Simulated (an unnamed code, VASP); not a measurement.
# The cost of calculations on Ru12Cd4S4

The system is an interface cell of composition Ru12Cd4S4. A relaxation of the atoms and part of the cell at the r²SCAN level (20 atoms, 8×5×2 k mesh) finished in 39 min in the unnamed code, on 8 threads of an Arm Neoverse V2.

Cell: 20 atoms, edges of 4.074, 6.637 and 12.932 Å, angles of 90°. Single point with forces and stress, run with VASP 6.6.1. Settings: plane waves to 400 eV with PAW (Cd, Ru_pv, S); a 9×5×2 k mesh; no spin polarisation; LDA. Result: no gap, largest force 0.046 eV/Å.

Another structure of this composition, at the start: 20 atoms, edges of 4.163, 6.765 and 14.854 Å, angles of 90°. Relaxation of the atoms and part of the cell, run with the unnamed code. Further output: populations. Settings: plane waves to 500 eV with PAW; an 8×5×2 k mesh; no spin polarisation. r²SCAN took 39 min on 8 threads of an Arm Neoverse V2. Result: no gap.

The r²SCAN run was launched with `dft run input.yaml --threads 8 --pin off --max-ram 20480MiB --backend cpu --events-out ev --progress --plain --runs-dir out`.

Each time is the wall time of a single run on a host shared with other jobs, which makes it rough. The times of the unnamed code are those of a development build of December 2026. Results belong to these settings; their convergence is not shown here.
